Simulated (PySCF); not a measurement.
# Timings for C9H7F3O2: PBE0 and B3LYP

C9H7F3O2 (SMILES FC(F)(F)c1cccc2c1OCCO2) has 21 atoms, and is taken here as neutral and with spin multiplicity 1. An NMR calculation at the B3LYP/pcSseg-1 level (273 basis functions) finished in 1.9 min in PySCF, on 2 threads of an Intel Xeon at 2.5 GHz. Every run below took under five minutes.

Neighbour distances: C–F 1.34 Å, C–O 1.35 to 1.41 Å, C–C 1.39 to 1.51 Å, C–H 1.09 to 1.11 Å. NMR calculations, computed with PySCF 2.14.0 (with in-house routines). Settings: pcSseg-1 (273 functions); density fitting. Each run used 2 threads of an Intel Xeon at 2.5 GHz.

| Method | Mean C shielding (ppm) | Mean H shielding (ppm) | HOMO–LUMO gap (eV) | Wall time | Notes |
| --- | --- | --- | --- | --- | --- |
| B3LYP | 61.3 | 26.07 | 5.44 | 1.9 min |  |
| PBE0 | 67.7 | 25.90 | 5.83 | 2.0 min | also field gradients |

No cost ratio is given, since the runs differ in settings.

Each time is the wall time of a single run on a host shared with other jobs, which makes it rough. The results hold for the settings shown, and need not be converged.
